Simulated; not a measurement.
# WCl6 at 2 levels of theory: results, times and hardware

The system is a crystal of composition WCl6. A relaxation of cell and atoms at the r²SCAN+rVV10 level (7 atoms, 6×6×8 k mesh) took 50 s, on 4 threads of an Arm Neoverse V1. Every run below took under five minutes.

Starting cell: 7 atoms, space group P6/mmm, edges of 8.366, 8.366 and 2.999 Å, angles of 90°, 90° and 120°, 25.97 Å³ per atom. Relaxation of cell and atoms, run with an electronic-structure code. Settings: plane waves to 500 eV with PAW; a 6×6×8 k mesh; no spin polarisation. r²SCAN+rVV10 took 50 s on 4 threads of an Arm Neoverse V1. Result: relaxed volume 25.49 Å³/atom, no gap.

Starting cell: 7 atoms, space group P6/mmm, edges of 6.384, 6.384 and 5.410 Å, angles of 90°, 90° and 120°, 27.28 Å³ per atom. Relaxation of cell and atoms, run with an electronic-structure code. Further output: fields on a grid. Settings: plane waves to 420 eV with PAW; a 6×6×6 k mesh; no spin polarisation. PBEsol took 69 s on 4 threads of an Arm Neoverse V1. Result: relaxed volume 25.97 Å³/atom, no gap.

The r²SCAN+rVV10 run was launched with `dft run input.yaml --threads 4 --pin off --max-ram 4608MiB --backend cpu --events-out ev --progress --plain --runs-dir out`.

Each time is the wall time of a single run on a host shared with other jobs, which makes it rough. The times of the program are those of a development build of December 2026. The results hold for the settings shown, and need not be converged.
